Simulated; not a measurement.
# How long does B3LYP take for C3H6Si?

C3H6Si (SMILES [SiH3]C1=CC1) has 10 atoms, and is taken here as neutral and with spin multiplicity 3, which need not be its ground state. A run at the B3LYP/6-31G* level (72 basis functions) finished in 3.0 s, on 2 threads of an Arm Neoverse V1. Every run below took under ten seconds.

Neighbour distances: Si–C 1.83 Å, C–C 1.30 to 1.52 Å, Si–H 1.49 Å, C–H 1.08 to 1.09 Å. Single points with forces, computed with an electronic-structure code. Settings: restricted open-shell. Each run used 2 threads of an Arm Neoverse V1.
- revPBE-D3(BJ)-ATM (cc-pVDZ, 90 functions; no search from other starts): 3.1 s; energy −407.10166 hartree, dipole 1.23 D
- B3LYP (6-31G*, 72 functions): 3.0 s; energy −407.17699 hartree, dipole 1.21 D

No cost ratio is given, since the runs differ in settings.

The B3LYP/6-31G* run was launched with `dft run in.yaml --threads 2 --pin off --events-out ev --progress --plain --max-ram 4352MiB`.

Each time is the wall time of a single run on a host shared with other jobs, which makes it rough. The program was a development build of December 2026, and later builds may differ in speed. Unless noted, its times include a search for a lower state from other starts. Results belong to these settings; their convergence is not shown here.
